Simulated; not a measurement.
# The cost of calculations on AlGeSiH7

AlGeSiH7 has 10 atoms, and is taken here as neutral and with spin multiplicity 1. A run at the r²SCAN-D4/def2-SVP level (103 basis functions) took 1.9 s, on 2 threads of an Intel Xeon Platinum 8259CL (Cascade Lake). Every run below took under ten seconds.

Neighbour distances: Al–Ge 2.36 Å, Ge–H 1.66 Å, Si–H 1.46 to 1.48 Å, Al–H 1.60 Å. No bond of normal length joins AlGeH3 and SiH4, which come within 2.64 Å. Single points, run with an electronic-structure code. Each run used 2 threads of an Intel Xeon Platinum 8259CL (Cascade Lake).

| Method | Basis | Energy (hartree) | HOMO–LUMO gap (eV) | Wall time | Notes |
| --- | --- | --- | --- | --- | --- |
| r²SCAN-D4 | def2-SVP (103 functions) | −2612.55459 | 3.68 | 1.9 s | no search from other starts |
| HF | STO-3G (43 functions) | −2580.29573 | – | 0.32 s |  |

No cost ratio is given, since the runs differ in settings.

The r²SCAN-D4/def2-SVP run was launched with `dft run input.yaml --threads 2 --pin off --max-ram 4350MiB --events-out events.jsonl --progress --plain --runs-dir runs`.

Each time is the wall time of a single run on a shared host, where other jobs can slow it. The times of the program are those of a development build of December 2026. Unless noted, its times include a search for a lower state from other starts. The results hold for the settings shown, and need not be converged.
